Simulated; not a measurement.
# How long does CCSD(T) take for AlSiHOClF?

AlSiHOClF (SMILES [F][Al]([Cl])[O][SiH]) has 6 atoms, and is taken here as neutral and with spin multiplicity 1. A run at the CCSD(T)/def2-SVP level (87 basis functions) needed 9.3 s, on 1 thread of an Intel Xeon Platinum 8259CL (Cascade Lake). Every run below took under ten seconds.

Neighbour distances include: Al–Cl 2.08 Å, Al–F 1.65 Å, Si–O 1.67 Å, Al–O 1.68 Å. Single points, run with an electronic-structure code. Hardware for each run: 1 thread of an Intel Xeon Platinum 8259CL (Cascade Lake).

| Method | Basis | Energy (hartree) | Correlation energy (hartree) | Wall time | Notes |
| --- | --- | --- | --- | --- | --- |
| MP2 | def2-TZVPP (202 functions) | −1166.39667 | −0.83642 | 9.6 s | 17 frozen orbitals |
| CCSD(T) | def2-SVP (87 functions) | −1165.66425 | −0.67743 | 9.3 s | 17 frozen orbitals |

No ratio is drawn from the two times, since the runs differ in settings.

Another geometry was used too. Neighbour distances include: Al–Cl 2.02 Å, Al–F 1.65 Å, Si–O 1.63 Å, Al–O 1.66 Å. Single point, run with an electronic-structure code. Settings: def2-SVP (87 functions); no search from other starts. r²SCAN-D4 took 2.6 s on 1 thread of an Intel Xeon Platinum 8259CL (Cascade Lake). Result: energy −1167.36360 hartree, HOMO–LUMO gap 2.47 eV.

The CCSD(T)/def2-SVP run was launched with `dft run input.yaml --threads 1 --pin off --max-ram 2610MiB --events-out events.jsonl --progress --plain --runs-dir runs`.

Each time is the wall time of a single run on a host shared with other jobs, which makes it rough. The program was a development build of December 2026, and later builds may differ in speed. Unless noted, its times include a search for a lower state from other starts. The results hold for the settings shown, and need not be converged.
